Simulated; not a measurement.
How long does MP2 take for Al3Si7?

Al3Si7 has 10 atoms, and is taken here with a charge of −1 and with spin multiplicity 1. A run at the MP2/def2-SVPD level (240 basis functions) took 19 s, on 4 threads of an Arm Neoverse V1, building on an earlier run. Every run below took under five minutes.

Neighbour distances: Si–Si 2.38 to 2.72 Å, Al–Si 2.42 to 2.82 Å, Al–Al 2.74 to 3.00 Å. Single points, computed with an electronic-structure code. Settings: no search from other starts. Hardware for each run: 4 threads of an Arm Neoverse V1.

Method      Basis                       Energy (hartree)  Correlation energy (hartree)  HOMO–LUMO gap (eV)  Wall time  Notes
PBE-D4      def2-TZVPD (430 functions)  −2752.60066       –                             0.84                19 s       started from an earlier run
B97M-V      def2-TZVPD (430 functions)  −2753.28687       –                             0.96                87 s       started from an earlier run
r²SCAN-D4   def2-TZVPD (430 functions)  −2753.70139       –                             0.93                48 s       started from an earlier run; also forces
HF          6-31G (130 functions)       −2747.77065       –                             5.08                3.0 s
B3LYP-D4    6-31G (130 functions)       −2753.67873       –                             1.69                5.5 s
PBE0-D4     def2-TZVPD (430 functions)  −2752.80529       –                             1.91                60 s       started from an earlier run
r²SCAN0-D4  def2-TZVPD (430 functions)  −2753.64075       –                             1.96                68 s       started from an earlier run
MP2         def2-SVPD (240 functions)   −2748.33078       −1.01477                      –                   19 s       50 frozen orbitals; started from an earlier run

On like hardware and at like settings, B3LYP-D4/6-31G took about 1.8 times as long as HF/6-31G. No ratio to HF/6-31G is drawn for PBE0-D4/def2-TZVPD, r²SCAN0-D4/def2-TZVPD or MP2/def2-SVPD, since the runs differ in settings.

The MP2/def2-SVPD run was launched with:
    dft run in.yaml --threads 4 --pin off --events-out ev --progress --plain --max-ram 6963MiB

Each time is the wall time of a single run on a shared host, where other jobs can slow it. The times of the program are those of a development build of December 2026. Results belong to these settings; their convergence is not shown here.
